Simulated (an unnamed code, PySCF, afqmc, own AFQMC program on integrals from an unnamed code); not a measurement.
# The cost of calculations on HCl

HCl (SMILES Cl) has 2 atoms, and is taken here as neutral and with spin multiplicity 1.

Neighbour distances: Cl–H 1.28 Å. The geometry need not be a minimum. Single points, computed with the unnamed code.

| Method | Basis | Energy (hartree) | Correlation energy (hartree) | HOMO–LUMO gap (eV) | Dipole (D) | Wall time | Hardware | Notes |
| --- | --- | --- | --- | --- | --- | --- | --- | --- |
| PBE | cc-pVDZ (23 functions) | −460.61290 | – | 7.36 | – | 0.27 s | 1 thread, Arm Neoverse V1 |  |
| revPBE | cc-pVDZ (23 functions) | −460.72196 | – | – | – | 0.24 s | 1 thread, Arm Neoverse V1 |  |
| r²SCAN | cc-pVDZ (23 functions) | −460.77398 | – | – | 1.39 | 0.72 s | 1 thread, Arm Neoverse V1 | also forces |
| HF | aug-cc-pVDZ (36 functions) | −460.09262 | – | – | 1.25 | 0.20 s | 1 thread, Arm Neoverse V1 | also forces |
| B3LYP | cc-pVDZ (23 functions) | −460.82198 | – | – | – | 0.27 s | 1 thread, Arm Neoverse V1 |  |
| r²SCAN0 | cc-pVDZ (23 functions) | −460.77173 | – | – | – | 0.63 s | 1 thread, Arm Neoverse V1 |  |
| ωB97X-V | cc-pVDZ (23 functions) | −460.73630 | – | – | – | 0.72 s | 1 thread, Arm Neoverse V1 |  |
| B2PLYP | cc-pVDZ (23 functions) | −460.65739 | – | – | – | 0.33 s | 1 thread, Arm Neoverse V1 | 5 frozen orbitals |
| MP2 | cc-pVDZ (23 functions) | −460.23573 | −0.14630 | – | – | 0.09 s | 1 thread, Arm Neoverse V1 | 5 frozen orbitals; unrestricted; density fitting; also forces |
| RPA@PBE | cc-pVDZ (23 functions) | −460.32516 | −0.24063 | – | – | 0.33 s | 1 thread, Arm Neoverse V1 | 5 frozen orbitals |
| MRCISD+Q(2,2) | cc-pVDZ (23 functions) | −460.25558 | – | – | – | 0.60 s | 1 thread, Arm Neoverse V1 | frozen core |
| SC-NEVPT2(2,2) | cc-pVDZ (23 functions) | −460.23642 | – | – | – | 0.36 s | 1 thread, Arm Neoverse V1 | frozen core |
| CCSD(T) | cc-pVDZ (23 functions) | −460.25456 | −0.16511 | – | – | 0.27 s | 1 thread, Arm Neoverse V1 | 5 frozen orbitals; also forces |
| CCSD(T) | def2-QZVPP (100 functions) | −460.36477 | −0.25254 | – | – | 3.0 s | 1 thread, Arm Neoverse V1 | 5 frozen orbitals |
| BCCD(T) | cc-pVDZ (23 functions) | −460.25456 | −0.16511 | – | – | 0.36 s | 1 thread, Arm Neoverse V1 | 5 frozen orbitals |
| CCSDT | def2-mTZVP (25 functions) | −460.24967 | −0.16289 | – | – | 1.0 s | 1 thread, Arm Neoverse V1 | 5 frozen orbitals; unrestricted |
| CCSDT(Q) | cc-pVDZ (23 functions) | −460.25504 | −0.16559 | – | – | 0.63 s | 1 thread, Arm Neoverse V1 | 5 frozen orbitals |
| CCSDTQ | cc-pVDZ (23 functions) | −460.25506 | −0.16561 | – | – | 3.0 s | 1 thread, Arm Neoverse V1 | 5 frozen orbitals |
| full CI | cc-pVDZ (23 functions) | −460.25507 | – | – | – | 9.5 s | 1 thread, Arm Neoverse V1 | 5 frozen orbitals |
| full CI | cc-pVDZ (23 functions) | −460.25507 | – | – | – | 1.4 s | 1 × NVIDIA H100 + 1 thread, AMD EPYC 7R13 (Zen 3) | 5 frozen orbitals |

On like hardware and at like settings, full CI/cc-pVDZ (CPU) took about 3.2 times as long as CCSDTQ/cc-pVDZ. No ratio to CCSDTQ/cc-pVDZ is drawn for full CI/cc-pVDZ (GPU), since the runs differ in hardware. CCSDTQ/cc-pVDZ lies 0.50 millihartree below CCSD(T)/cc-pVDZ.

Another geometry was used too. Neighbour distances: Cl–H 1.30 Å. Single points, computed with PySCF 2.14.0. Hardware for each run: 1 thread of an Intel Xeon at 2.7 GHz.

| Method | Basis | Energy (hartree) | Correlation energy (hartree) | HOMO–LUMO gap (eV) | Notes |
| --- | --- | --- | --- | --- | --- |
| G₀W₀@MPWB1K | aug-pcseg-1 (36 functions) | – | – | 12.80 | density fitting with aug-cc-pvtz-jkfit |
| CCSD(T) | 6-31++G** (28 functions) | −460.22999 | −0.16452 | – |  |

The GW gap is that between quasiparticle levels.

Neighbour distances at the start: Cl–H 1.28 Å. Geometry optimisations, run with the unnamed code.

| Method | Basis | Energy (hartree) | Correlation energy (hartree) | Dipole (D) | Wall time | Hardware | Notes |
| --- | --- | --- | --- | --- | --- | --- | --- |
| PBE-D4 | def2-TZVPP (56 functions) | −460.62764 | – | 1.18 | 1.7 s | 1 thread, Arm Neoverse V2 |  |
| r²SCAN-D4 | def2-TZVPP (56 functions) | −460.78592 | – | 1.22 | 2.8 s | 1 thread, Arm Neoverse V2 |  |
| B3LYP-D4 | def2-TZVPP (56 functions) | −460.83661 | – | 1.19 | 1.5 s | 1 thread, Arm Neoverse V2 |  |
| B2PLYP | def2-TZVPP (56 functions) | −460.68739 | – | – | 4.0 s | 1 thread, Arm Neoverse V2 | 5 frozen orbitals |
| MP2 | def2-TZVPP (56 functions) | −460.30270 | −0.20350 | – | 1.4 s | 1 thread, Arm Neoverse V1 | 5 frozen orbitals |
| CCSD(T) | cc-pV(T+d)Z | −460.33982 | −0.23194 | – | 1.8 s | 2 threads, Arm Neoverse V2 | 5 frozen orbitals |

No ratio to PBE-D4/def2-TZVPP is drawn for the higher levels, because of different hardware or settings or possibly different numbers of steps.

Neighbour distances: Cl–H 1.28 Å. The geometry need not be a minimum. Single points, computed with afqmc (an in-house AFQMC program). Settings: 8 correlated electrons; integrals made beforehand.

| Method | Basis | Energy (hartree) | Hardware | Notes |
| --- | --- | --- | --- | --- |
| AFQMC/HF | cc-pVDZ (23 functions) | −460.25547 | 1 × NVIDIA H100 + 2 threads, AMD EPYC 7R13 (Zen 3) | phaseless, with the HF trial state; statistical error 0.80 millihartree |
| AFQMC/HF | cc-pVTZ (48 functions) | −460.34034 | 1 thread, Arm Neoverse V1 | phaseless, with the HF trial state; statistical error 1.77 millihartree |

The AFQMC/HF/cc-pVTZ run was launched with `afqmc ham --method phaseless --trial hf --walkers 120 --populations 1 --least-time 40 --time-step 0.005 --steps-per-block 20 --equilibration-blocks 112 --max-blocks 600 --target-error 0.00102 --factor-cut 1e-05 --seed 2590 --taylor-order 6`.

Each time is the wall time of a single run on a shared host, where other jobs can slow it. Other jobs may have used the GPU too. The times of the unnamed code are those of a development build of December 2026. Unless noted, its times include a search for a lower state from other starts. Results belong to these settings; their convergence is not shown here.
